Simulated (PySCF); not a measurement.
What PBE and HSE06 cost for C3H7S

C3H7S (SMILES [CH2]CCS) has 11 atoms, and is taken here as neutral and with spin multiplicity 2. A run at the HSE06/def2-TZVP level (172 basis functions) needed 20 s in PySCF, on 1 thread of an Arm Neoverse V1. Every run below took under a minute.

Neighbour distances: C–S 1.82 Å, C–C 1.49 to 1.54 Å, S–H 1.35 Å, C–H 1.09 to 1.10 Å. Single points, computed with PySCF 2.14.0 (with in-house routines). Settings: def2-TZVP (172 functions); unrestricted; density fitting. Each one ran with 1 thread of an Arm Neoverse V1.

Method        Energy (hartree)  Dipole (D)  Wall time
OPBE          −516.63970        1.42        15 s
PBE-D3(BJ)    −516.37745        1.37        14 s
HSE06         −516.45273        1.45        20 s
PBE0-D3(BJ)   −516.43232        1.46        11 s
ωB97X-D3(BJ)  −516.79400        1.45        13 s

On like hardware and at like settings, PBE0-D3(BJ) took about 0.76 times as long as PBE-D3(BJ). A ratio under one can come from fewer iterations or a quieter host.

Each time is the wall time of a single run on a shared host, where other jobs can slow it. Results belong to these settings; their convergence is not shown here.
